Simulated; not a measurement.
# MgNH: results and run times by method

MgNH has 3 atoms, and is taken here with a charge of +1 and with spin multiplicity 2. A run at the B2PLYP/def2-QZVPP level (150 basis functions) finished in 31 s, on 1 thread of an AMD EPYC 7B13 (Zen 3). Every run below took under a minute.

Neighbour distances: Mg–N 2.01 Å, Mg–H 1.70 Å. Single points, computed with an electronic-structure code. Settings: def2-QZVPP (150 functions); unrestricted. Each one ran with 1 thread of an AMD EPYC 7B13 (Zen 3).

| Method | Energy (hartree) | Wall time | Notes |
| --- | --- | --- | --- |
| BLYP | −254.97476 | 24 s |  |
| PBE | −254.77896 | 20 s |  |
| B97M-V | −254.91258 | 52 s |  |
| r²SCAN | −254.91498 | 34 s |  |
| HF | −254.25917 | 33 s |  |
| B3LYP | −254.99014 | 18 s |  |
| PBE0 | −254.79348 | 17 s |  |
| ωB97M-V | −254.91520 | 58 s |  |
| B2PLYP | −254.80533 | 31 s | 6 frozen orbitals |

No ratio to PBE is drawn for the higher levels, because of searches for a lower state. ⟨S²⟩ of the unrestricted determinant reaches 1.82, against 0.75 for a pure spin state.

The B2PLYP run was launched with `dft run in.yaml --threads 1 --pin off --events-out ev --progress --plain --max-ram 2393MiB`.

Each time is the wall time of a single run on a host shared with other jobs, which makes it rough. The program was a development build of December 2026, and later builds may differ in speed. Unless noted, its times include a search for a lower state from other starts. Results belong to these settings; their convergence is not shown here.
